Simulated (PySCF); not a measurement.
# C5H10ClFSi: results and run times by method

C5H10ClFSi has 18 atoms, and is taken here as neutral and with spin multiplicity 1. An NMR calculation at the ωB97X-D/6-31G* level (140 basis functions) needed 20 s in PySCF, on 1 thread of an Arm Neoverse V2.

Neighbour distances include: Si–Cl 2.63 Å, Si–F 1.60 Å, C–Cl 1.84 Å, Si–C 1.91 Å. NMR calculation, run with PySCF 2.14.0 (with in-house routines). Settings: 6-31G* (140 functions); density fitting. ωB97X-D took 20 s on 1 thread of an Arm Neoverse V2. Result: mean C shielding 167.3 ppm, mean H shielding 30.17 ppm, HOMO–LUMO gap 12.04 eV.

The geometry is the same as above. Single point, computed with PySCF 2.14.0 (with in-house routines). Settings: def2-SVP (170 functions); density fitting. OLYP took 19 s on 1 thread of an Arm Neoverse V2. Result: energy −1045.58975 hartree, HOMO–LUMO gap 6.14 eV, dipole 1.48 D.

Times are wall-clock times, each measured once on a shared host, where other jobs can slow it. The results hold for the settings shown, and need not be converged.
